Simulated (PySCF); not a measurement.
# Timings for LiNH3O: PBE, PBE0 and more

LiNH3O has 6 atoms, and is taken here with a charge of +1 and with spin multiplicity 1. A run at the PBE0-D3(BJ)/def2-TZVP level (94 basis functions) took 1.0 s in PySCF, on 1 thread of an Arm Neoverse V1. Every run below took under ten seconds.

Neighbour distances: N–O 1.42 Å, Li–O 1.82 Å, O–H 0.97 Å, N–H 1.02 Å. Single points, computed with PySCF 2.14.0 (with in-house routines). Settings: def2-TZVP (94 functions); density fitting. Each one ran with 1 thread of an Arm Neoverse V1.

| Method | Energy (hartree) | HOMO–LUMO gap (eV) | Wall time |
| --- | --- | --- | --- |
| OPBE | −139.03977 | 4.63 | 2.3 s |
| PBE-D3(BJ) | −138.94053 | 4.91 | 2.3 s |
| r²SCAN-D3(BJ) | −139.03327 | 6.21 | 4.0 s |
| CAM-B3LYP-D3(BJ) | −139.04787 | 9.11 | 1.3 s |
| PBE0-D3(BJ) | −138.94564 | 7.21 | 1.0 s |

No ratio to PBE-D3(BJ) is drawn for r²SCAN-D3(BJ), CAM-B3LYP-D3(BJ) or PBE0-D3(BJ), because of different settings or a very short run.

Each time is the wall time of a single run on a host shared with other jobs, which makes it rough. Results belong to these settings; their convergence is not shown here.
